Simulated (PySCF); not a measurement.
# How long does B3LYP take for C3H9PSe?

C3H9PSe (SMILES CP(C)(C)=[Se]) has 14 atoms, and is taken here as neutral and with spin multiplicity 1. An NMR calculation at the B3LYP/pcSseg-1 level (161 basis functions) finished in 19 s in PySCF, on 1 thread of an Arm Neoverse V1. Every run below took under a minute.

Neighbour distances: P–Se 2.10 Å, C–P 1.82 Å, C–H 1.10 Å. NMR calculations, run with PySCF 2.14.0 (with in-house routines). Settings: pcSseg-1 (161 functions); density fitting. Each one ran with 1 thread of an Arm Neoverse V1.

| Method | Mean C shielding (ppm) | Mean H shielding (ppm) | HOMO–LUMO gap (eV) | Wall time |
| --- | --- | --- | --- | --- |
| KT3 | 156.2 | 29.75 | 4.72 | 24 s |
| PBE | 151.8 | 29.59 | 4.78 | 23 s |
| B3LYP | 151.8 | 29.85 | 6.05 | 19 s |
| PBE0 | 157.7 | 29.72 | 6.64 | 17 s |
| mPW1PW91 | 156.9 | 29.77 | 6.69 | 18 s |

On like hardware and at like settings, PBE0 took about 0.73 times as long as PBE. A ratio under one can come from fewer iterations or a quieter host.

Each time is the wall time of a single run on a shared host, where other jobs can slow it. Results belong to these settings; their convergence is not shown here.
